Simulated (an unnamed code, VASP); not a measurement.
# The cost of calculations on Cd2S

The system is a crystal of composition Cd2S. A run at the G₀W₀@PBEsol level (3 atoms, 3×3×2 k mesh) finished in 4.7 min in VASP, with 1 MPI rank on an Intel Xeon Platinum 8259CL (Cascade Lake).

Cell: 3 atoms, space group P3m1, edges of 3.963, 3.963 and 5.809 Å, angles of 90°, 90° and 120°, 26.33 Å³ per atom. Single points, run with VASP 6.6.1. Settings: no spin polarisation.

| Method | Basis | k mesh | Gap (eV) | Pressure (GPa) | Largest force (eV/Å) | Wall time | Hardware | Notes |
| --- | --- | --- | --- | --- | --- | --- | --- | --- |
| PBE | PAW (Cd_GW, S_GW), 450 eV | 3×3×2 | 1.04 | 0.3 | 0.093 | 20 s | 1 MPI rank, Intel Xeon Platinum 8259CL (Cascade Lake) | also forces and stress |
| r²SCAN | PAW (Cd, S), 520 eV | 5×5×3 | 1.23 | −1.7 | 0.013 | 3.6 min | 1 MPI rank, Intel Xeon Platinum 8259CL (Cascade Lake) | also forces and stress |
| HSE06 | PAW (Cd, S), 520 eV | 4×4×3 | 1.11 | −1.2 | 0.223 | 17 min | 1 MPI rank, AMD EPYC (Zen 5) | also forces and stress |
| PBE0 | PAW (Cd, S), 520 eV | 4×4×4 | 1.38 | −1.3 | 0.231 | 40 min | 1 MPI rank, AMD EPYC (Zen 5) | also forces and stress |
| G₀W₀@PBEsol | PAW (Cd_GW, S_GW), 450 eV | 3×3×2 | 1.21 | – | – | 4.7 min | 1 MPI rank, Intel Xeon Platinum 8259CL (Cascade Lake) | 208 bands; screening to 150 eV; PRECFOCK = Fast |
| evGW₀@PBE | PAW (Cd_GW, S_GW), 500 eV | 4×4×2 | 0.93 | – | – | 8.6 min | 4 MPI ranks, Intel Xeon Platinum 8488C (Sapphire Rapids) | 344 bands; screening to 150 eV; 4 iterations; PRECFOCK = Fast |

No ratio to PBE is drawn for the higher levels, since the runs differ in hardware or settings. The 1.21 eV of G₀W₀@PBEsol is a quasiparticle gap; its starting point has 1.04 eV. The times of r²SCAN, HSE06 and PBE0 include a first step with PBE, which took 32 s, 9.9 s and 12 s. Of the 8.6 min for evGW₀@PBE, the GW step itself took 8.0 min. A busy host probably lengthened the run of evGW₀@PBE.

The starting cell is the same as above. Relaxations of cell and atoms, computed with the unnamed code. Settings: no spin polarisation.

| Method | Basis | k mesh | Relaxed volume (Å³/atom) | Gap (eV) |
| --- | --- | --- | --- | --- |
| PBE | PAW, 420 eV | 8×8×5 | 26.32 | 0.23 |
| r²SCAN | PAW, 500 eV | 12×12×6 | 25.18 | none |
| PBE0 | PAW, 420 eV | 6×6×4 | 25.51 | 0.70 |

No ratio to PBE is drawn for r²SCAN or PBE0, since the runs differ in hardware and settings.

Each step of the G₀W₀@PBEsol run was launched with `mpirun -np 1 vasp_std > vasp.out`.

Times are wall-clock times, each measured once on a shared host, where other jobs can slow it. Gaps are read on the k mesh, which can miss the band edges. Results belong to these settings; their convergence is not shown here.
